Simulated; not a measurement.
# Timings for C7H8: PBE, B2PLYP and more

C7H8 has 15 atoms, and is taken here with a charge of +2 and with spin multiplicity 1. A run at the B2PLYP/def2-TZVPP level needed 5.0 s, on 8 threads of a virtual AMD Turin (Zen 5). Every run below took under ten seconds.

Neighbour distances: C–C 1.36 to 1.46 Å, C–H 1.08 to 1.11 Å. Single points, run with an electronic-structure code. Settings: def2-TZVPP. Hardware for each run: 8 threads of a virtual AMD Turin (Zen 5).

| Method | Energy (hartree) | Wall time | Notes |
| --- | --- | --- | --- |
| PBE-D4 | −270.44419 | 3.0 s |  |
| r²SCAN-D4 | −270.63258 | 3.5 s |  |
| B3LYP-D4 | −270.82172 | 2.9 s |  |
| PBE0-D4 | −270.46780 | 2.4 s |  |
| ωB97M-V | −270.66622 | 6.3 s |  |
| B2PLYP | −270.54609 | 5.0 s | 7 frozen orbitals |

On like hardware and at like settings, r²SCAN-D4 took about 1.2 times as long as PBE-D4, ωB97M-V about 2.1 times and B2PLYP about 1.7 times.

The B2PLYP run was launched with `dft run input.yaml --threads 8 --pin off --max-ram 22528MiB --backend cpu --events-out ev --progress --plain --runs-dir out`.

Each time is the wall time of a single run on a shared host, where other jobs can slow it. The program was a development build of December 2026, and later builds may differ in speed. Unless noted, its times include a search for a lower state from other starts. The results hold for the settings shown, and need not be converged.
